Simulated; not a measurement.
What r²SCAN and CCSD(T) cost for CBO

CBO (SMILES [B]=C=O) has 3 atoms, and is taken here as neutral and with spin multiplicity 2. A run at the CCSD(T)/def2-TZVPP level (93 basis functions) took 43 s, on 1 thread of an Arm Neoverse V1. Every run below took under a minute.

Neighbour distances: C–O 1.16 Å, B–C 1.48 Å. Single points, run with an electronic-structure code. Settings: unrestricted. Each one ran with 1 thread of an Arm Neoverse V1.

Method   Basis                       Energy (hartree)  Correlation energy (hartree)  Dipole (D)  Wall time  Notes
PBE0     def2-TZVPD (114 functions)  −137.89356        –                             0.85        27 s       also forces
CCSD(T)  def2-TZVPP (93 functions)   −137.77123        −0.44864                      –           43 s       3 frozen orbitals

No cost ratio is given, since the runs differ in settings. ⟨S²⟩ of the unrestricted determinant reaches 1.48, against 0.75 for a pure spin state.

Another geometry was used too. Neighbour distances: C–O 1.18 Å, B–C 1.40 Å. Single point, run with an electronic-structure code. Settings: def2-SVP (42 functions); unrestricted; no search from other starts. r²SCAN-D4 took 9.3 s on 1 thread of an Arm Neoverse V1. Result: energy −137.82232 hartree.

⟨S²⟩ of the unrestricted determinant reaches 1.68, against 0.75 for a pure spin state.

The CCSD(T)/def2-TZVPP run was launched with:
    dft run input.yaml --threads 1 --pin off --max-ram 2610MiB --events-out events.jsonl --progress --plain --runs-dir runs

Each time is the wall time of a single run on a shared host, where other jobs can slow it. The times of the program are those of a development build of December 2026. Unless noted, its times include a search for a lower state from other starts. Results belong to these settings; their convergence is not shown here.
